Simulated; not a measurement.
# What r²SCAN and CCSD(T) cost for SiN2H4Te

SiN2H4Te (SMILES N[Si](N)=[Te]) has 8 atoms, and is taken here as neutral and with spin multiplicity 1. A run at the CCSD(T)/def2-SVP level (92 basis functions) took 30 s, on 1 thread of an AMD EPYC (Zen 3). Every run below took under a minute.

Neighbour distances: Si–Te 2.32 Å, Si–N 1.70 Å, N–H 1.01 Å. Single points, computed with an electronic-structure code. Settings: core potential. Each run used 1 thread of an AMD EPYC (Zen 3).
- PBE0 (def2-TZVPD, 212 functions; also forces): 29 s; energy −669.34813 hartree, HOMO–LUMO gap 5.10 eV, dipole 5.11 D
- MP2 (def2-TZVPP, 210 functions; 11 frozen orbitals): 22 s; energy −668.32082 hartree, correlation energy −0.99548 hartree
- CCSD(T) (def2-SVP, 92 functions; 11 frozen orbitals): 30 s; energy −667.65837 hartree, correlation energy −0.58981 hartree

No ratio to PBE0/def2-TZVPD is drawn for MP2/def2-TZVPP or CCSD(T)/def2-SVP, since the runs differ in settings.

Another geometry was used too. Neighbour distances: Si–Te 2.33 Å, Si–N 1.70 Å, N–H 1.00 to 1.01 Å. Single point, run with an electronic-structure code. Settings: def2-SVP (92 functions); no search from other starts; core potential. r²SCAN-D4 took 5.7 s on 1 thread of an AMD EPYC (Zen 3). Result: energy −669.35040 hartree.

The CCSD(T)/def2-SVP run was launched with `dft run input.yaml --threads 1 --pin off --max-ram 2610MiB --events-out events.jsonl --progress --plain --runs-dir runs`.

Each time is the wall time of a single run on a host shared with other jobs, which makes it rough. The times of the program are those of a development build of December 2026. Unless noted, its times include a search for a lower state from other starts. The results hold for the settings shown, and need not be converged.
